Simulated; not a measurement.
# The cost of calculations on Hf15CO32

The system is a supercell of composition Hf15CO32. A run at the HSE06 level (48 atoms, 1×1×1 shifted k mesh) finished in 20 s, on one NVIDIA H100 GPU and 4 threads of an AMD EPYC 7R13 (Zen 3). Every run below took under a minute.

Cell: 48 atoms, edges of 10.192, 10.353 and 5.271 Å, angles of 90°, 99.6° and 90°, 11.42 Å³ per atom. Single points with forces, populations and analysis of states, run with an electronic-structure code. Settings: a 1×1×1 shifted k mesh; no spin polarisation; symmetry off. Hardware for each run: one NVIDIA H100 GPU and 4 threads of an AMD EPYC 7R13 (Zen 3).

| Method | Basis | Gap (eV) | Largest force (eV/Å) | Wall time |
| --- | --- | --- | --- | --- |
| r²SCAN | PAW, 500 eV | 4.54 | 0.383 | 4.7 s |
| HSE06 | PAW, 420 eV | 5.73 | 0.883 | 20 s |

No ratio is drawn from the two times, since the runs differ in settings.

The HSE06 run was launched with `dft run in.yaml --threads 4 --pin off --max-ram 42750MiB --runs-dir r --events-out ev --progress --plain --backend cuda --devices 0, --max-vram 37GiB`.

Times are wall-clock times, each measured once on a host shared with other jobs, which makes it rough. Other jobs may have used the GPU too. The times of the program are those of a development build of December 2026. Gaps lie between the cell's highest filled and lowest empty level on the k mesh. The 1×1×1 mesh is coarse, and a denser one would cost more. The results hold for the settings shown, and need not be converged.
